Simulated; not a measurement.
# C2H6AlFO at 8 levels of theory: results, times and hardware

C2H6AlFO (SMILES [CH3][Al]([OH])[CH2]F) has 11 atoms, and is taken here as neutral and with spin multiplicity 1. A run at the CCSD(T)/def2-TZVPP level (250 basis functions) finished in 95 s, on 4 threads of an Intel Xeon Platinum 8259CL (Cascade Lake). Every run below took under five minutes.

Neighbour distances include: Al–O 1.70 Å, Al–C 1.94 to 1.99 Å, C–F 1.40 Å, O–H 0.95 Å. Single points, run with an electronic-structure code. Each one ran with 4 threads of an Intel Xeon Platinum 8259CL (Cascade Lake).

| Method | Basis | Energy (hartree) | Correlation energy (hartree) | HOMO–LUMO gap (eV) | Dipole (D) | Wall time | Notes |
| --- | --- | --- | --- | --- | --- | --- | --- |
| PBE-D4 | def2-TZVPP (250 functions) | −497.07408 | – | 5.15 | 1.56 | 2.3 s | also forces |
| r²SCAN-D4 | def2-TZVPP (250 functions) | −497.34007 | – | 5.81 | 1.64 | 4.0 s | also forces |
| PBE0-D4 | def2-TZVPP (250 functions) | −497.10793 | – | 7.36 | – | 2.7 s |  |
| ωB97M-V | def2-TZVPP (250 functions) | −497.38470 | – | 11.17 | 1.71 | 9.5 s | also forces |
| ωB97X-V | def2-TZVPP (250 functions) | −497.37037 | – | 11.65 | – | 7.0 s |  |
| B2PLYP | def2-TZVPP (250 functions) | −497.20185 | – | – | – | 4.8 s | 9 frozen orbitals |
| MP2 | def2-QZVPP (478 functions) | −496.63094 | −0.99124 | – | – | 19 s | 9 frozen orbitals |
| CCSD(T) | def2-TZVPP (250 functions) | −496.60462 | −0.98415 | – | – | 95 s | 9 frozen orbitals |

On like hardware and at like settings, r²SCAN-D4/def2-TZVPP took about 1.7 times as long as PBE-D4/def2-TZVPP, and ωB97M-V/def2-TZVPP about 4.1 times. No ratio to PBE-D4/def2-TZVPP is drawn for the other higher levels, since the runs differ in settings.

The CCSD(T)/def2-TZVPP run was launched with `dft run in.yaml --threads 4 --pin off --events-out ev --progress --plain --max-ram 10444MiB`.

Times are wall-clock times, each measured once on a host shared with other jobs, which makes it rough. The program was a development build of December 2026, and later builds may differ in speed. Unless noted, its times include a search for a lower state from other starts. The results hold for the settings shown, and need not be converged.
